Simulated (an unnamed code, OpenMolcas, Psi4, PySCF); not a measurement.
SiHCl3: results and run times by method

SiHCl3 (SMILES Cl[SiH](Cl)Cl) has 5 atoms, and is taken here as neutral and with spin multiplicity 3, which need not be its ground state. A run at the CCSD(T)/def2-SVPD level (113 basis functions) finished in 4.9 min in the unnamed code, on 1 thread of an Intel Xeon 6975P-C (Granite Rapids). Every run below took under ten minutes.

Neighbour distances: Si–Cl 2.03 Å, Si–H 1.47 Å. Single points, run with the unnamed code. Settings: unrestricted.

Method    Basis                      Energy (hartree)  Correlation energy (hartree)  Wall time  Hardware                                       Notes
BLYP      def2-SVPD (113 functions)  −1670.06699       –                             33 s       1 thread, Intel Xeon 6975P-C (Granite Rapids)
revPBE    def2-SVPD (113 functions)  −1669.76780       –                             26 s       1 thread, Intel Xeon 6975P-C (Granite Rapids)
r²SCAN    def2-SVPD (113 functions)  −1669.96373       –                             55 s       1 thread, Intel Xeon 6975P-C (Granite Rapids)
HF        def2-SVPD (113 functions)  −1667.36208       –                             78 s       1 thread, Intel Xeon 6975P-C (Granite Rapids)
B3LYP     def2-SVPD (113 functions)  −1670.12858       –                             42 s       1 thread, Intel Xeon 6975P-C (Granite Rapids)
HSE06     def2-SVPD (113 functions)  −1669.46365       –                             78 s       1 thread, Intel Xeon 6975P-C (Granite Rapids)
PBE0      def2-SVPD (113 functions)  −1669.49187       –                             80 s       1 thread, Intel Xeon 6975P-C (Granite Rapids)
PBE-QIDH  def2-SVPD (113 functions)  −1669.07845       –                             82 s       1 thread, Intel Xeon 6975P-C (Granite Rapids)  20 frozen orbitals
MP2       def2-SVPD (113 functions)  −1667.88084       −0.51876                      2.5 min    1 thread, Intel Xeon 6975P-C (Granite Rapids)  20 frozen orbitals
RPA@PBE   def2-SVPD (113 functions)  −1668.22012       −0.93260                      55 s       1 thread, Intel Xeon 6975P-C (Granite Rapids)  20 frozen orbitals
CCSD(T)   def2-SVPD (113 functions)  −1667.95263       −0.59054                      4.9 min    1 thread, Intel Xeon 6975P-C (Granite Rapids)  20 frozen orbitals
CCSDT     STO-3G (37 functions)      −1649.81143       −0.05596                      14 s       1 thread, Arm Neoverse V2                      20 frozen orbitals
CCSDT(Q)  STO-3G (37 functions)      −1649.81200       −0.05654                      15 s       1 thread, Arm Neoverse V2                      20 frozen orbitals
full CI   STO-3G (37 functions)      −1649.81299       –                             71 s       1 thread, Arm Neoverse V2                      20 frozen orbitals

No ratio to BLYP/def2-SVPD is drawn for the higher levels, because of different hardware or settings or searches for a lower state. MP2/def2-SVPD gives 88 % of the correlation energy of CCSD(T)/def2-SVPD. The T1 diagnostic reaches 0.082, so coupled cluster is less dependable here than usual.

The geometry is the same as above. Single points, computed with Psi4 1.11. Settings: def2-SVPD (113 functions); unrestricted.

Method  Energy (hartree)  Correlation energy (hartree)  Dipole (D)  Hardware                                             Notes
PBE     −1669.37175       –                             0.52        1 thread, AMD EPYC 9R45 (Zen 5)                      also forces
r²SCAN  −1669.96350       –                             0.62        1 thread, AMD EPYC 9R45 (Zen 5)                      also forces
TPSSh   −1670.13589       –                             0.64        1 thread, AMD EPYC 9R45 (Zen 5)                      also forces
B2PLYP  −1669.49296       –                             –           1 thread, AMD EPYC 9R45 (Zen 5)                      20 frozen orbitals; density fitting for correlation
MP2     −1667.87066       −0.53409                      –           1 thread, Intel Xeon Platinum 8259CL (Cascade Lake)  20 frozen orbitals

No ratio to PBE is drawn for the higher levels, because of different hardware or settings or possibly different loads on the hosts.

The geometry is the same as above. Single points, run with PySCF 2.14.0. Settings: def2-SVPD (113 functions); unrestricted. Each one ran with 1 thread of an Arm Neoverse V1.

Method  Energy (hartree)  Dipole (D)  Notes
BLYP    −1670.06699       0.48
TPSS    −1670.16558       0.61
PBE0    −1669.48422       0.86
B2PLYP  −1669.49284       –           20 frozen orbitals

The geometry is the same as above. Single points, run with OpenMolcas 26.06. Settings: def2-SVPD (113 functions); unrestricted. Hardware for each run: 1 thread of an Arm Neoverse V2.

Method  Energy (hartree)  Dipole (D)
PBE     −1669.37175       0.52
r²SCAN  −1669.96380       0.62
HF      −1667.33376       1.24
PBE0    −1669.48422       0.86

The CCSD(T)/def2-SVPD run was launched with:
    dft run job.yaml --threads 1 --pin off --max-ram 3480MiB --events-out events.jsonl --progress --plain --runs-dir runs

Each time is the wall time of a single run on a host shared with other jobs, which makes it rough. The times of the unnamed code are those of a development build of December 2026. Unless noted, its times include a search for a lower state from other starts. Results belong to these settings; their convergence is not shown here.
